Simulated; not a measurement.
# Timings for CH5FN2OW: BLYP, CCSD(T) and more

CH5FN2OW (SMILES C[O][W](=[NH])(=[NH])[F]) has 11 atoms, and is taken here as neutral and with spin multiplicity 1. A run at the CCSD(T)/def2-TZVPP level (281 basis functions) needed 14 min, on 4 threads of an Arm Neoverse V2.

Neighbour distances include: W–F 1.88 Å, W–O 1.87 Å, W–N 1.75 Å, C–O 1.40 Å. Single points, computed with an electronic-structure code. Settings: core potential. Hardware for each run: 4 threads of an Arm Neoverse V2.

| Method | Basis | Energy (hartree) | Correlation energy (hartree) | HOMO–LUMO gap (eV) | Wall time | Notes |
| --- | --- | --- | --- | --- | --- | --- |
| BLYP-D4 | def2-TZVPP (281 functions) | −393.03022 | – | 4.51 | 3.5 s |  |
| revPBE-D4 | def2-TZVPP (281 functions) | −393.07909 | – | 4.57 | 3.3 s |  |
| B97M-V | def2-TZVPP (281 functions) | −392.99666 | – | 5.04 | 15 s |  |
| r²SCAN+rVV10 | def2-TZVPP (281 functions) | −392.87449 | – | – | 9.0 s |  |
| HSE06-D4 | def2-TZVPP (281 functions) | −392.69726 | – | 5.95 | 4.9 s |  |
| PBE0-D4 | def2-TZVPP (281 functions) | −392.71316 | – | 6.73 | 4.6 s |  |
| r²SCANh-D4 | def2-TZVPP (281 functions) | −392.90872 | – | 5.77 | 8.5 s |  |
| PBE-QIDH | def2-TZVPP (281 functions) | −392.56463 | – | – | 11 s | 5 frozen orbitals |
| MP2 | def2-QZVPP (516 functions) | −392.36466 | −1.73603 | – | 36 s | 5 frozen orbitals |
| RPA@PBE | def2-TZVPP (281 functions) | −392.85296 | −2.33759 | – | 12 s | 5 frozen orbitals |
| CCSD(T) | def2-TZVPP (281 functions) | −392.24501 | −1.63265 | – | 14 min | 5 frozen orbitals |

At the same numerical settings on the same kind of machine, PBE-QIDH/def2-TZVPP took about 3.0 times as long as BLYP-D4/def2-TZVPP, RPA@PBE/def2-TZVPP about 3.4 times and CCSD(T)/def2-TZVPP about 230 times. No ratio to BLYP-D4/def2-TZVPP is drawn for MP2/def2-QZVPP, since the runs differ in settings.

The CCSD(T)/def2-TZVPP run was launched with `dft run in.yaml --threads 4 --pin off --events-out ev --progress --plain --max-ram 11315MiB`.

Each time is the wall time of a single run on a host shared with other jobs, which makes it rough. The times of the program are those of a development build of December 2026. Unless noted, its times include a search for a lower state from other starts. Results belong to these settings; their convergence is not shown here.
